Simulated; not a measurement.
# Timings for AlGeSiNH8: PBE, CCSD(T) and more

AlGeSiNH8 (SMILES [AlH2][NH][SiH2][GeH3]) has 12 atoms, and is taken here as neutral and with spin multiplicity 1. A run at the CCSD(T)/def2-TZVPP level (275 basis functions) needed 2.2 min, on 4 threads of an Intel Xeon Platinum 8488C (Sapphire Rapids).

Neighbour distances include: Ge–Si 2.38 Å, Si–N 1.73 Å, Al–N 1.78 Å, Ge–H 1.54 Å. Single points, run with an electronic-structure code. Hardware for each run: 4 threads of an Intel Xeon Platinum 8488C (Sapphire Rapids).

| Method | Basis | Energy (hartree) | Correlation energy (hartree) | HOMO–LUMO gap (eV) | Dipole (D) | Wall time | Notes |
| --- | --- | --- | --- | --- | --- | --- | --- |
| PBE-D4 | def2-TZVPP (275 functions) | −2667.89111 | – | 4.41 | 0.93 | 2.2 s | also forces |
| r²SCAN-D4 | def2-TZVPP (275 functions) | −2668.47742 | – | 5.00 | 0.97 | 4.4 s | also forces |
| PBE0-D4 | def2-TZVPP (275 functions) | −2668.00854 | – | 6.29 | – | 3.4 s |  |
| ωB97M-V | def2-TZVPP (275 functions) | −2668.37471 | – | 9.97 | 0.98 | 11 s | also forces |
| ωB97X-V | def2-TZVPP (275 functions) | −2668.28057 | – | 10.41 | – | 7.0 s |  |
| B2PLYP | def2-TZVPP (275 functions) | −2667.91532 | – | – | – | 6.0 s | 20 frozen orbitals |
| MP2 | def2-QZVPP (526 functions) | −2666.45908 | −0.97957 | – | – | 25 s | 20 frozen orbitals |
| CCSD(T) | def2-TZVPP (275 functions) | −2666.18073 | −0.76291 | – | – | 2.2 min | 20 frozen orbitals |

On like hardware and at like settings, r²SCAN-D4/def2-TZVPP took about 2.0 times as long as PBE-D4/def2-TZVPP, and ωB97M-V/def2-TZVPP about 4.8 times. No ratio to PBE-D4/def2-TZVPP is drawn for the other higher levels, since the runs differ in settings.

The CCSD(T)/def2-TZVPP run was launched with `dft run in.yaml --threads 4 --pin off --events-out ev --progress --plain --max-ram 10444MiB`.

Each time is the wall time of a single run on a host shared with other jobs, which makes it rough. The times of the program are those of a development build of December 2026. Unless noted, its times include a search for a lower state from other starts. The results hold for the settings shown, and need not be converged.
